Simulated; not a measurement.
# Timings for CHCuFLiSi: r²SCAN, CCSD(T) and more

CHCuFLiSi has 6 atoms, and is taken here as neutral and with spin multiplicity 1. A run at the CCSD(T)/def2-TZVP level (164 basis functions) needed 1.7 min, on 2 threads of an Intel Xeon at 2.5 GHz (Skylake/Cascade Lake).

Neighbour distances include: Cu–Si 2.12 Å, Cu–F 1.82 Å, Li–Cu 2.33 Å, Si–C 1.66 Å. Single points, run with an electronic-structure code. Each one ran with 2 threads of an Intel Xeon at 2.5 GHz (Skylake/Cascade Lake).
- PBE0 (def2-TZVPD, 194 functions; also forces): 11 s; energy −2075.64463 hartree, HOMO–LUMO gap 4.07 eV, dipole 0.90 D
- CCSD(T) (def2-TZVP, 164 functions; 12 frozen orbitals): 1.7 min; energy −2074.48783 hartree, correlation energy −1.23495 hartree

No cost ratio is given, since the runs differ in settings.

Another geometry was used too. Neighbour distances include: Cu–Si 2.17 Å, Cu–F 1.88 Å, Li–Cu 2.59 Å, Si–C 1.71 Å. Single point, run with an electronic-structure code. Settings: def2-SVP (91 functions); no search from other starts. r²SCAN-D4 took 3.6 s on 2 threads of an Intel Xeon at 2.5 GHz (Skylake/Cascade Lake). Result: energy −2075.55668 hartree.

The CCSD(T)/def2-TZVP run was launched with `dft run input.yaml --threads 2 --pin off --max-ram 4350MiB --events-out events.jsonl --progress --plain --runs-dir runs`.

Times are wall-clock times, each measured once on a shared host, where other jobs can slow it. The times of the program are those of a development build of December 2026. Unless noted, its times include a search for a lower state from other starts. Results belong to these settings; their convergence is not shown here.
